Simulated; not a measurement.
# How long does r²SCAN take for AlBSiNH3?

AlBSiNH3 has 7 atoms, and is taken here as neutral and with spin multiplicity 1. A run at the r²SCAN-D4/def2-SVP level (79 basis functions) needed 0.73 s, on 2 threads of an Intel Xeon 6975P-C (Granite Rapids). Every run below took under ten seconds.

Neighbour distances include: Al–Si 2.36 Å, Si–N 1.75 Å, B–N 1.25 Å, Si–H 1.56 Å. Single points, run with an electronic-structure code. Each one ran with 2 threads of an Intel Xeon 6975P-C (Granite Rapids).

| Method | Basis | Energy (hartree) | HOMO–LUMO gap (eV) | Wall time | Notes |
| --- | --- | --- | --- | --- | --- |
| r²SCAN-D4 | def2-SVP (79 functions) | −612.93338 | 1.57 | 0.73 s | no search from other starts |
| HF | STO-3G (31 functions) | −604.39370 | – | 0.10 s |  |

No ratio is drawn from the two times, since the runs differ in settings.

The r²SCAN-D4/def2-SVP run was launched with `dft run input.yaml --threads 2 --pin off --max-ram 4350MiB --events-out events.jsonl --progress --plain --runs-dir runs`.

Times are wall-clock times, each measured once on a shared host, where other jobs can slow it. The program was a development build of December 2026, and later builds may differ in speed. Unless noted, its times include a search for a lower state from other starts. The results hold for the settings shown, and need not be converged.
